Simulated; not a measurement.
# Timings for Zn28Se26: r²SCAN and HSE06

The system is a supercell of composition Zn28Se26 with a charge of +1 per cell. A run at the HSE06 level (54 atoms, 1×1×1 shifted k mesh) needed 3.3 min, on one NVIDIA H100 GPU and 2 threads of an AMD EPYC 7R13 (Zen 3), building on an earlier run. Every run below took under five minutes.

Cell: 54 atoms, edges of 12.017 Å, angles of 60°, 22.72 Å³ per atom. Single points with forces, run with an electronic-structure code. Settings: spin-polarised; total moment held. Each run used one NVIDIA H100 GPU and 2 threads of an AMD EPYC 7R13 (Zen 3).
- r²SCAN (plane waves to 500 eV with PAW (an earlier set); 2×2×2 shifted mesh): 18 s; gap 0.10 eV, largest force 0.046 eV/Å, net moment 1.00 μB
- HSE06 (plane waves to 420 eV with PAW (an earlier set); 1×1×1 shifted mesh; started from an earlier run; also populations, field gradients and analysis of states): 3.3 min; largest force 0.768 eV/Å

No ratio is drawn from the two times, since the runs differ in settings. At one k point in this cell, the results of HSE06 may be off.

Times are wall-clock times, each measured once on a host shared with other jobs, which makes it rough. Other jobs may have used the GPU too. The program was a development build of December 2026, and later builds may differ in speed. With spin, its times can include a search for a lower state. Gaps lie between the cell's highest filled and lowest empty level on the k mesh. Results belong to these settings; their convergence is not shown here.
